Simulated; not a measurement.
# How long does r²SCAN take for BGeSiH2F?

BGeSiH2F (SMILES FB[Si]#[GeH]) has 6 atoms, and is taken here as neutral and with spin multiplicity 1. A run at the r²SCAN-D4/def2-SVP level (88 basis functions) finished in 0.97 s, on 2 threads of an Intel Xeon Platinum 8488C (Sapphire Rapids). Every run below took under ten seconds.

Neighbour distances include: Ge–Si 2.28 Å, B–Si 1.91 Å, B–F 1.35 Å, Ge–H 1.62 Å. Single points, run with an electronic-structure code. Hardware for each run: 2 threads of an Intel Xeon Platinum 8488C (Sapphire Rapids).
- r²SCAN-D4 (def2-SVP, 88 functions; no search from other starts): 0.97 s; energy −2491.80328 hartree
- HF (STO-3G, 39 functions): 0.18 s; energy −2460.81471 hartree

No ratio is drawn from the two times, since the runs differ in settings.

The r²SCAN-D4/def2-SVP run was launched with `dft run input.yaml --threads 2 --pin off --max-ram 4350MiB --events-out events.jsonl --progress --plain --runs-dir runs`.

Times are wall-clock times, each measured once on a host shared with other jobs, which makes it rough. The times of the program are those of a development build of December 2026. Unless noted, its times include a search for a lower state from other starts. Results belong to these settings; their convergence is not shown here.
